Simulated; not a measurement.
# BH3TeS: results and run times by method

BH3TeS has 6 atoms, and is taken here as neutral and with spin multiplicity 1. A run at the CCSD(T)/def2-TZVPP level (165 basis functions) finished in 48 s, on 2 threads of an Arm Neoverse V2. Every run below took under a minute.

Neighbour distances: B–Te 2.28 Å, B–S 1.79 Å, Te–H 1.65 to 1.73 Å, S–H 1.35 Å. Single points, run with an electronic-structure code. Settings: def2-TZVPP (165 functions); core potential. Each one ran with 2 threads of an Arm Neoverse V2.
- PBE-D4: 1.9 s; energy −692.58224 hartree
- r²SCAN-D4: 4.1 s; energy −692.85572 hartree
- B3LYP-D4: 2.5 s; energy −692.91615 hartree
- PBE0-D4: 2.4 s; energy −692.63135 hartree, HOMO–LUMO gap 3.93 eV
- ωB97M-V: 8.5 s; energy −692.71604 hartree
- CCSD(T) (10 frozen orbitals): 48 s; energy −691.66941 hartree, correlation energy −0.79807 hartree

With matching settings and hardware, r²SCAN-D4 took about 2.1 times as long as PBE-D4, ωB97M-V about 4.5 times and CCSD(T) about 25 times.

The CCSD(T) run was launched with `dft run in.yaml --threads 2 --pin off --events-out ev --progress --plain --max-ram 4352MiB`.

Each time is the wall time of a single run on a host shared with other jobs, which makes it rough. The program was a development build of December 2026, and later builds may differ in speed. Unless noted, its times include a search for a lower state from other starts. Results belong to these settings; their convergence is not shown here.
